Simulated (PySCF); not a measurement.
# AlHSeClF at 2 levels of theory: results, times and hardware

The system is AlHSeClF in a periodic box. A run at the G₀W₀@PBE0 level (5 atoms, 1×1×1 k mesh) finished in 90 s in PySCF, on 2 threads of an Arm Neoverse V2, building on an earlier run. Every run below took under five minutes.

Cell: 5 atoms, edges of 13.000, 12.000 and 12.000 Å, angles of 90°. Single points, computed with PySCF 2.14.0. Settings: Gaussian basis pob-tzvp-rev2 (all-electron); a 1×1×1 k mesh; no spin polarisation; integrals read from an earlier run. Each one ran with 2 threads of an Arm Neoverse V2.
- RPA@PBE (20 frozen bands; time includes a second solve with a finite-size correction): 60 s; correlation energy −4.841 eV/atom
- G₀W₀@PBE0 (20 frozen bands): 90 s; gap 11.73 eV

No cost ratio is given, because of a start from an earlier run. The 11.73 eV of G₀W₀@PBE0 is a quasiparticle gap; its starting point has 7.38 eV.

The G₀W₀@PBE0 run was launched with `OMP_NUM_THREADS=2 python -u run.py > log`.

Each time is the wall time of a single run on a host shared with other jobs, which makes it rough. Gaps lie between the cell's highest filled and lowest empty level on the k mesh. The results hold for the settings shown, and need not be converged.
